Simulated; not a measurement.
# Timings for C3H2LiN: PBE0 and CCSD(T)

C3H2LiN has 7 atoms, and is taken here as neutral and with spin multiplicity 1. A run at the CCSD(T)/def2-TZVP level (150 basis functions) needed 73 s, on 1 thread of an Arm Neoverse N1.

Neighbour distances include: C–N 1.20 Å, C–C 1.35 to 1.40 Å, Li–N 2.05 Å, Li–C 1.95 to 2.08 Å. Single points, run with an electronic-structure code. Hardware for each run: 1 thread of an Arm Neoverse N1.
- PBE0 (def2-TZVPD, 183 functions; also forces): 11 s; energy −177.58377 hartree, HOMO–LUMO gap 5.13 eV, dipole 4.04 D
- CCSD(T) (def2-TZVP, 150 functions; 4 frozen orbitals): 73 s; energy −177.42763 hartree, correlation energy −0.75111 hartree

No cost ratio is given, since the runs differ in settings.

The CCSD(T)/def2-TZVP run was launched with `dft run input.yaml --threads 1 --pin off --max-ram 2610MiB --events-out events.jsonl --progress --plain --runs-dir runs`.

Each time is the wall time of a single run on a host shared with other jobs, which makes it rough. The program was a development build of December 2026, and later builds may differ in speed. Unless noted, its times include a search for a lower state from other starts. Results belong to these settings; their convergence is not shown here.
